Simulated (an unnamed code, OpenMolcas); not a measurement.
# How long does MP2 take for C5H4O2?

C5H4O2 has 11 atoms, and is taken here with a charge of −1 and with spin multiplicity 2. A run at the MP2/6-31G* level (113 basis functions) needed 7.8 s in the unnamed code, on 1 thread of an Arm Neoverse V1.

Neighbour distances: C–O 1.22 to 1.35 Å, C–C 1.34 to 1.46 Å, C–H 1.08 Å. Single points, run with the unnamed code. Settings: unrestricted. Each one ran with 1 thread of an Arm Neoverse V1.
- PBE (def2-SVP, 118 functions; no search from other starts): 4.5 s; energy −342.66564 hartree
- MP2 (6-31G*, 113 functions; 7 frozen orbitals; density fitting): 7.8 s; energy −342.24604 hartree, correlation energy −0.94683 hartree

No ratio is drawn from the two times, since the runs differ in settings. ⟨S²⟩ of the unrestricted determinant reaches 1.05, against 0.75 for a pure spin state.

Another geometry was used too. Neighbour distances: C–O 1.22 to 1.34 Å, C–C 1.34 to 1.46 Å, C–H 1.08 Å. Single point, computed with OpenMolcas 26.06. Settings: ANO-L-VDZP (118 functions); unrestricted; M06-L. Result: energy −343.37578 hartree.

The highest filled level lies above zero in at least one run, where the extra charge is then held only by the finite basis.

Another geometry was used too. Neighbour distances: C–O 1.23 to 1.35 Å, C–C 1.29 to 1.50 Å, C–H 1.02 to 1.15 Å. The geometry need not be a minimum. Single point with forces, computed with the unnamed code. Settings: STO-3G (39 functions); restricted open-shell. BHLYP took 1.4 s on 4 threads of an Arm Neoverse V1. Result: energy −338.51579 hartree.

The MP2/6-31G* run was launched with `dft run job.yaml --threads 1 --pin off --max-ram 3480MiB --events-out events.jsonl --progress --plain --runs-dir runs`.

Each time is the wall time of a single run on a host shared with other jobs, which makes it rough. The unnamed code was a development build of December 2026, and later builds may differ in speed. Unless noted, its times include a search for a lower state from other starts. Results belong to these settings; their convergence is not shown here.
